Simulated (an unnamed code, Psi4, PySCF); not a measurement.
# BNH3Cl3: results and run times by method

BNH3Cl3 (SMILES [NH3+][B-](Cl)(Cl)Cl) has 8 atoms, and is taken here as neutral and with spin multiplicity 1. A run at the CCSD(T)/def2-TZVPP level (230 basis functions) needed 83 s in the unnamed code, on 4 threads of an Arm Neoverse V2.

Neighbour distances: B–Cl 1.83 Å, B–N 1.61 Å, N–H 1.02 Å. Single points, computed with the unnamed code. Hardware for each run: 4 threads of an Arm Neoverse V2.

| Method | Basis | Energy (hartree) | Correlation energy (hartree) | HOMO–LUMO gap (eV) | Dipole (D) | Wall time | Notes |
| --- | --- | --- | --- | --- | --- | --- | --- |
| LDA | def2-TZVPP (230 functions) | −1457.05113 | – | 5.52 | – | 0.95 s |  |
| BLYP-D4 | def2-TZVPP (230 functions) | −1462.21027 | – | 5.30 | – | 1.6 s |  |
| B97M-V | def2-TZVPP (230 functions) | −1461.88945 | – | 6.17 | – | 7.0 s |  |
| r²SCAN-D4 | def2-TZVPP (230 functions) | −1462.10998 | – | 6.58 | 6.15 | 4.0 s | also forces |
| BHLYP-D4 | def2-TZVPP (230 functions) | −1462.20689 | – | 9.58 | – | 2.7 s |  |
| HSE06-D4 | def2-TZVPP (230 functions) | −1461.67322 | – | 6.98 | – | 2.8 s |  |
| PBE0-D4 | def2-TZVPP (230 functions) | −1461.70146 | – | 7.75 | – | 2.8 s |  |
| B2PLYP | def2-TZVPP (230 functions) | −1461.78427 | – | – | – | 4.0 s | 17 frozen orbitals |
| MP2 | def2-QZVPP (414 functions) | −1460.63841 | −0.99101 | – | – | 13 s | 17 frozen orbitals |
| RPA@PBE | def2-TZVPP (230 functions) | −1461.01960 | −1.46687 | – | – | 3.7 s | 17 frozen orbitals |
| CCSD(T) | def2-TZVPP (230 functions) | −1460.60836 | −1.00251 | – | – | 83 s | 17 frozen orbitals |

With matching settings and hardware, B2PLYP/def2-TZVPP took about 2.6 times as long as BLYP-D4/def2-TZVPP, RPA@PBE/def2-TZVPP about 2.4 times and CCSD(T)/def2-TZVPP about 53 times. No ratio to BLYP-D4/def2-TZVPP is drawn for r²SCAN-D4/def2-TZVPP or MP2/def2-QZVPP, since the runs differ in settings.

Neighbour distances: B–Cl 1.83 Å, B–N 1.61 Å, N–H 1.02 Å. Single points, computed with PySCF 2.14.0. Settings: def2-TZVPP (230 functions); density fitting.

| Method | Energy (hartree) | Correlation energy (hartree) | HOMO–LUMO gap (eV) | Dipole (D) | Notes |
| --- | --- | --- | --- | --- | --- |
| PBE-D4 | −1461.57903 | – | 5.52 | 5.98 |  |
| r²SCAN-D4 | −1462.11024 | – | 6.58 | 6.15 |  |
| PBE0-D4 | −1461.70150 | – | 7.75 | 6.14 |  |
| PBE-QIDH | −1461.43842 | – | – | – | 17 frozen orbitals |
| MP2 | −1460.51371 | −0.90799 | – | – | 17 frozen orbitals |
| CCSD(T) | −1460.60966 | −1.00394 | – | – | 17 frozen orbitals |

MP2 gives 90 % of the correlation energy of CCSD(T).

Neighbour distances: B–Cl 1.83 Å, B–N 1.61 Å, N–H 1.02 Å. Single points, computed with Psi4 1.11. Settings: density fitting. Hardware for each run: 2 threads of an Intel Xeon Platinum 8375C (Ice Lake).

| Method | Basis | Energy (hartree) | Correlation energy (hartree) | HOMO–LUMO gap (eV) | Dipole (D) | Notes |
| --- | --- | --- | --- | --- | --- | --- |
| PBE-D4 | def2-TZVPP (230 functions) | −1461.57903 | – | 5.52 | 5.98 |  |
| r²SCAN-D4 | def2-TZVPP (230 functions) | −1462.10986 | – | 6.58 | 6.15 |  |
| ωB97M-V | def2-TZVPP (230 functions) | −1462.14544 | – | 11.44 | 6.15 |  |
| MP2 | def2-QZVPP (414 functions) | −1460.63787 | −0.99064 | – | – | 17 frozen orbitals; density fitting for correlation |
| CCSD(T) | def2-TZVPP (230 functions) | −1460.60966 | −1.00394 | – | – | 17 frozen orbitals; density fitting for correlation |

No ratio to PBE-D4/def2-TZVPP is drawn for the higher levels, since the runs differ in settings.

The CCSD(T)/def2-TZVPP (unnamed code) run was launched with `dft run in.yaml --threads 4 --pin off --events-out ev --progress --plain --max-ram 10444MiB`.

Times are wall-clock times, each measured once on a host shared with other jobs, which makes it rough. The times of the unnamed code are those of a development build of December 2026. Unless noted, its times include a search for a lower state from other starts. The results hold for the settings shown, and need not be converged.
